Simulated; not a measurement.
# MgAlNH3: results and run times by method

MgAlNH3 has 6 atoms, and is taken here as neutral and with spin multiplicity 2. A run at the CCSD(T)/def2-TZVPP level (147 basis functions) needed 75 s, on 2 threads of an Arm Neoverse V1. Every run below took under five minutes.

Neighbour distances include: Mg–Al 3.25 Å, Al–N 1.77 Å, Mg–N 1.93 Å, Al–H 1.59 to 1.60 Å. Single points, run with an electronic-structure code. Settings: def2-TZVPP (147 functions); unrestricted. Each one ran with 2 threads of an Arm Neoverse V1.

| Method | Energy (hartree) | Correlation energy (hartree) | Wall time | Notes |
| --- | --- | --- | --- | --- |
| PBE-D4 | −498.77684 | – | 2.8 s |  |
| r²SCAN-D4 | −499.02320 | – | 7.0 s |  |
| B3LYP-D4 | −499.16334 | – | 3.9 s |  |
| PBE0-D4 | −498.82129 | – | 3.6 s |  |
| ωB97M-V | −499.04868 | – | 14 s |  |
| CCSD(T) | −498.30261 | −0.52083 | 75 s | 7 frozen orbitals |

No ratio to PBE-D4 is drawn for the higher levels, because of different settings or searches for a lower state.

The CCSD(T) run was launched with `dft run in.yaml --threads 2 --pin off --events-out ev --progress --plain --max-ram 4352MiB`.

Each time is the wall time of a single run on a shared host, where other jobs can slow it. The program was a development build of December 2026, and later builds may differ in speed. Unless noted, its times include a search for a lower state from other starts. Results belong to these settings; their convergence is not shown here.
